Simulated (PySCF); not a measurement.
# C10H8N2O3: results and run times by method

C10H8N2O3 (SMILES O=C(O)CN=C1C(=O)Nc2ccccc21) has 23 atoms, and is taken here as neutral and with spin multiplicity 1. An NMR calculation at the B3LYP/pcSseg-1 level (295 basis functions) finished in 3.9 min in PySCF, on 1 thread of an AMD EPYC 9R14 (Zen 4).

Neighbour distances include: C–O 1.20 to 1.33 Å, C–N 1.27 to 1.43 Å, C–C 1.38 to 1.52 Å, O–H 0.97 Å. NMR calculations, computed with PySCF 2.14.0 (with in-house routines). Settings: pcSseg-1 (295 functions); density fitting. Each one ran with 1 thread of an AMD EPYC 9R14 (Zen 4).
- PBE: 4.6 min; mean C shielding 50.1 ppm, mean H shielding 24.96 ppm, HOMO–LUMO gap 2.42 eV
- B3LYP: 3.9 min; mean C shielding 46.4 ppm, mean H shielding 25.16 ppm, HOMO–LUMO gap 3.97 eV
- PBE0 (also fields on a grid): 2.6 min; mean C shielding 52.2 ppm, mean H shielding 24.94 ppm, HOMO–LUMO gap 4.33 eV

No ratio to PBE is drawn for B3LYP or PBE0, because of different settings or possibly different loads on the hosts. A busy host probably lengthened the runs of PBE, B3LYP and PBE0.

Times are wall-clock times, each measured once on a shared host, where other jobs can slow it. Results belong to these settings; their convergence is not shown here.
